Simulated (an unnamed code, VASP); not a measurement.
# Mg2Ga3AlO8 at 3 levels of theory: results, times and hardware

The system is a periodic cell of composition Mg2Ga3AlO8. A run at the HSE06 level (56 atoms, 1×1×1 k mesh) took 9.1 min in VASP, on one NVIDIA H100 GPU and 4 MPI ranks on an AMD EPYC 7R13 (Zen 3).

Cell: 56 atoms, space group Cm, edges of 8.297 Å, angles of 90°, 10.20 Å³ per atom. Single points with forces and stress, run with VASP 6.6.1. Settings: a 1×1×1 k mesh; no spin polarisation.

| Method | Basis | Gap (eV) | Pressure (GPa) | Largest force (eV/Å) | Wall time | Hardware | Notes |
| --- | --- | --- | --- | --- | --- | --- | --- |
| r²SCAN | PAW (Al, Ga_d, Mg, O), 660 eV | 4.34 | −1.3 | 0.082 | 14 min | 1 MPI rank, Intel Xeon (Emerald Rapids) |  |
| HSE06 | PAW (Al, Ga_d, Mg, O), 520 eV | 5.41 | −1.7 | 0.129 | 9.1 min | 1 × NVIDIA H100 + 4 MPI ranks, AMD EPYC 7R13 (Zen 3) | PRECFOCK = Fast |

No cost ratio is given, since the runs differ in hardware and settings. The times of r²SCAN and HSE06 include a first step with PBE, which took 4.7 min and 2.4 min. A busy host probably lengthened the run of HSE06.

Starting cell: 56 atoms, space group P1, edges of 8.296 Å, angles of 90°, 10.20 Å³ per atom. Relaxation of the atoms and part of the cell, run with the unnamed code. Further output: populations. Settings: plane waves to 420 eV with PAW; a 1×1×1 shifted k mesh; no spin polarisation; symmetry off; PBEsol. Result: relaxed volume 10.20 Å³/atom, gap 4.69 eV.

Each step of the HSE06 run was launched with `mpirun -np 4 vasp_gam > vasp.out`.

Times are wall-clock times, each measured once on a shared host, where other jobs can slow it. Other jobs may have used the GPU too. Gaps are read on the k mesh, which can miss the band edges. The 1×1×1 mesh is coarse, and a denser one would cost more. Results belong to these settings; their convergence is not shown here.
